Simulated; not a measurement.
# Timings for C2HFN: r²SCAN and PBE0

C2HFN (SMILES N#C[CH+]F) has 5 atoms, and is taken here with a charge of +1 and with spin multiplicity 3, which need not be its ground state. A run at the PBE0/def2-TZVPD level (160 basis functions) needed 93 s, on 1 thread of an Intel Xeon at 2.5 GHz (Skylake/Cascade Lake). Every run below took under five minutes.

Neighbour distances: C–F 1.26 Å, C–N 1.18 Å, C–C 1.41 Å, C–H 1.12 Å. Single point, run with an electronic-structure code. Settings: def2-TZVPD (160 functions); unrestricted. PBE0 took 93 s on 1 thread of an Intel Xeon at 2.5 GHz (Skylake/Cascade Lake). Result: energy −230.68891 hartree.

Another geometry was used too. Neighbour distances: C–F 1.25 Å, C–N 1.15 Å, C–C 1.40 Å, C–H 1.11 Å. Single point, computed with an electronic-structure code. Settings: def2-SVP (61 functions); unrestricted; no search from other starts. r²SCAN-D4 took 4.2 s on 1 thread of an Intel Xeon at 2.5 GHz (Skylake/Cascade Lake). Result: energy −230.54567 hartree.

The PBE0/def2-TZVPD run was launched with `dft run input.yaml --threads 1 --pin off --max-ram 2610MiB --events-out events.jsonl --progress --plain --runs-dir runs`.

Each time is the wall time of a single run on a host shared with other jobs, which makes it rough. The times of the program are those of a development build of December 2026. Unless noted, its times include a search for a lower state from other starts. Results belong to these settings; their convergence is not shown here.
